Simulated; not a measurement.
How long does PBE0 take for C6H5Cl3OV?

C6H5Cl3OV has 16 atoms, and is taken here with a charge of +1 and with spin multiplicity 3, which need not be its ground state. A run at the PBE0-D4/def2-TZVP level (403 basis functions) needed 65 s, on 6 threads of an Intel Xeon at 2.7 GHz. Every run below took under five minutes.

Neighbour distances include: V–Cl 2.16 to 2.17 Å, V–O 1.75 Å, C–O 1.36 Å, C–C 1.40 to 1.41 Å. Single points, run with an electronic-structure code. Settings: def2-TZVP (403 functions); unrestricted; no search from other starts. Hardware for each run: 6 threads of an Intel Xeon at 2.7 GHz.

Method   Energy (hartree)  Wall time  Notes
PBE-D4   −2630.40475       28 s       started from an earlier run
B97M-V   −2630.93400       1.7 min    started from an earlier run
PBE0-D4  −2630.50368       65 s

No ratio to PBE-D4 is drawn for B97M-V or PBE0-D4, because of different settings or a start from an earlier run.

The PBE0-D4 run was launched with:
    dft run in.yaml --threads 6 --pin off --events-out ev --progress --plain --max-ram 7833MiB

Each time is the wall time of a single run on a host shared with other jobs, which makes it rough. The program was a development build of December 2026, and later builds may differ in speed. Results belong to these settings; their convergence is not shown here.
